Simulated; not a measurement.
# Timings for BAsH2: PBE, CCSD(T) and more

BAsH2 has 4 atoms, and is taken here as neutral and with spin multiplicity 1. A run at the CCSD(T)/def2-QZVPP level (206 basis functions) finished in 19 s, on 1 thread of an Intel Xeon 6975P-C (Granite Rapids). Every run below took under a minute.

Neighbour distances: B–As 2.01 Å, As–H 1.50 Å. Single points, run with an electronic-structure code. Settings: def2-QZVPP (206 functions). Each one ran with 1 thread of an Intel Xeon 6975P-C (Granite Rapids).

| Method | Energy (hartree) | Correlation energy (hartree) | Wall time | Notes |
| --- | --- | --- | --- | --- |
| BLYP | −2261.85946 | – | 7.0 s | unrestricted |
| PBE | −2261.43914 | – | 12 s | unrestricted |
| B97M-V | −2261.41694 | – | 22 s | unrestricted |
| r²SCAN | −2261.78905 | – | 13 s | unrestricted |
| HF | −2259.94887 | – | 17 s | unrestricted |
| B3LYP | −2261.86706 | – | 25 s | unrestricted |
| PBE0 | −2261.50412 | – | 19 s | unrestricted |
| ωB97M-V | −2261.67150 | – | 26 s | unrestricted |
| B2PLYP | −2261.37399 | – | 24 s | 15 frozen orbitals; unrestricted |
| CCSD(T) | −2260.22179 | −0.28164 | 19 s | 15 frozen orbitals |

No ratio to PBE is drawn for the higher levels, because of different settings or searches for a lower state. ⟨S²⟩ of the unrestricted determinant reaches 0.55, against 0.00 for a pure spin state.

The CCSD(T) run was launched with `dft run in.yaml --threads 1 --pin off --events-out ev --progress --plain --max-ram 2393MiB`.

Each time is the wall time of a single run on a host shared with other jobs, which makes it rough. The times of the program are those of a development build of December 2026. Unless noted, its times include a search for a lower state from other starts. The results hold for the settings shown, and need not be converged.
